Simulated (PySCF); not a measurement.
# C6H9NO: results and run times by method

C6H9NO (SMILES C=CC1CCNC1=O) has 17 atoms, and is taken here as neutral and with spin multiplicity 1. An NMR calculation at the PBE0/pcSseg-1 level (181 basis functions) finished in 26 s in PySCF, on 1 thread of an Arm Neoverse V1. Every run below took under a minute.

Neighbour distances include: C–O 1.21 Å, C–N 1.35 to 1.44 Å, C–C 1.32 to 1.54 Å, N–H 1.01 Å. NMR calculations with field gradients, computed with PySCF 2.14.0 (with in-house routines). Settings: density fitting. Each one ran with 1 thread of an Arm Neoverse V1.

| Method | Basis | Mean C shielding (ppm) | Mean H shielding (ppm) | HOMO–LUMO gap (eV) | Wall time | Notes |
| --- | --- | --- | --- | --- | --- | --- |
| B97-D | MINI (49 functions) | 148.6 | 26.61 | 4.08 | 16 s | also a triplet excitation and fields on a grid |
| CAM-B3LYP | 6-311G** (198 functions) | 95.1 | 28.20 | 9.61 | 39 s |  |
| PBE0 | pcSseg-1 (181 functions) | 94.0 | 27.73 | 7.05 | 26 s |  |

No ratio to B97-D/MINI is drawn for CAM-B3LYP/6-311G** or PBE0/pcSseg-1, since the runs differ in settings.

Each time is the wall time of a single run on a host shared with other jobs, which makes it rough. Results belong to these settings; their convergence is not shown here.
